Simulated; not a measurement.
C8H4N2: results and run times by method

C8H4N2 (SMILES C#Cc1cnccc1C#N) has 14 atoms, and is taken here as neutral and with spin multiplicity 1. A run at the CCSD(T)/def2-SVP level (160 basis functions) finished in 3.0 min, on 2 threads of an Intel Xeon at 2.5 GHz (Skylake/Cascade Lake). Every run below took under five minutes.

Neighbour distances: C–N 1.16 to 1.34 Å, C–C 1.21 to 1.44 Å, C–H 1.07 to 1.10 Å. Single points, computed with an electronic-structure code. Hardware for each run: 2 threads of an Intel Xeon at 2.5 GHz (Skylake/Cascade Lake).

Method   Basis                       Energy (hartree)  Correlation energy (hartree)  Wall time  Notes
MP2      def2-TZVPP (366 functions)  −415.83729        −1.59975                      61 s       10 frozen orbitals
CCSD(T)  def2-SVP (160 functions)    −415.19333        −1.41894                      3.0 min    10 frozen orbitals

No cost ratio is given, since the runs differ in settings.

Another geometry was used too. Neighbour distances: C–N 1.15 to 1.32 Å, C–C 1.20 to 1.42 Å, C–H 1.05 to 1.08 Å. Single point, computed with an electronic-structure code. Settings: def2-SVP (160 functions); no search from other starts. r²SCAN-D4 took 6.6 s on 2 threads of an Intel Xeon at 2.5 GHz (Skylake/Cascade Lake). Result: energy −416.11738 hartree, HOMO–LUMO gap 3.63 eV.

The CCSD(T)/def2-SVP run was launched with:
    dft run input.yaml --threads 2 --pin off --max-ram 5220MiB --events-out events.jsonl --progress --plain --runs-dir runs

Times are wall-clock times, each measured once on a shared host, where other jobs can slow it. The program was a development build of December 2026, and later builds may differ in speed. Unless noted, its times include a search for a lower state from other starts. The results hold for the settings shown, and need not be converged.
